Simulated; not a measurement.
CH6FNSSi: results and run times by method

CH6FNSSi has 11 atoms, and is taken here with a charge of +1 and with spin multiplicity 2. A run at the r²SCANh/x2c-TZVPPall level (261 basis functions) finished in 12 s, on 4 threads of an AMD EPYC 9R45 (Zen 5).

Neighbour distances include: Si–S 2.13 Å, Si–F 1.60 Å, Si–N 1.70 Å, Si–C 1.85 Å. Single points, computed with an electronic-structure code. Each one ran with 4 threads of an AMD EPYC 9R45 (Zen 5).

Method                Basis                         Energy (hartree)  Wall time  Notes
RPBE                  cc-pVTZ (242 functions)       −883.83061        3.0 s      unrestricted; also forces
CAM-B3LYP-D3(BJ)-ATM  cc-pVDZ (108 functions)       −883.72266        2.0 s      unrestricted
r²SCANh               x2c-TZVPPall (261 functions)  −885.57552        12 s       restricted open-shell; density fitting; also forces

No ratio to RPBE/cc-pVTZ is drawn for CAM-B3LYP-D3(BJ)-ATM/cc-pVDZ or r²SCANh/x2c-TZVPPall, since the runs differ in settings.

The r²SCANh/x2c-TZVPPall run was launched with:
    dft run in.yaml --threads 4 --pin off --events-out ev --progress --plain --max-ram 10444MiB

Each time is the wall time of a single run on a host shared with other jobs, which makes it rough. The program was a development build of December 2026, and later builds may differ in speed. Unless noted, its times include a search for a lower state from other starts. The results hold for the settings shown, and need not be converged.
